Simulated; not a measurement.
# How long does r²SCAN take for C5H7Cl?

C5H7Cl (SMILES C=CC=CCCl) has 13 atoms, and is taken here as neutral and with spin multiplicity 1. A run at the r²SCAN-D4/def2-SVP level (123 basis functions) took 1.7 s, on 2 threads of an Intel Xeon at 2.7 GHz. Every run below took under ten seconds.

Neighbour distances: C–Cl 1.81 Å, C–C 1.33 to 1.48 Å, C–H 1.08 to 1.09 Å. Single points, run with an electronic-structure code. Each one ran with 2 threads of an Intel Xeon at 2.7 GHz.

| Method | Basis | Energy (hartree) | Wall time | Notes |
| --- | --- | --- | --- | --- |
| r²SCAN-D4 | def2-SVP (123 functions) | −654.46406 | 1.7 s | no search from other starts |
| HF | STO-3G (41 functions) | −645.60314 | 0.23 s |  |

No ratio is drawn from the two times, since the runs differ in settings.

The r²SCAN-D4/def2-SVP run was launched with `dft run input.yaml --threads 2 --pin off --max-ram 4350MiB --events-out events.jsonl --progress --plain --runs-dir runs`.

Each time is the wall time of a single run on a shared host, where other jobs can slow it. The program was a development build of December 2026, and later builds may differ in speed. Unless noted, its times include a search for a lower state from other starts. Results belong to these settings; their convergence is not shown here.
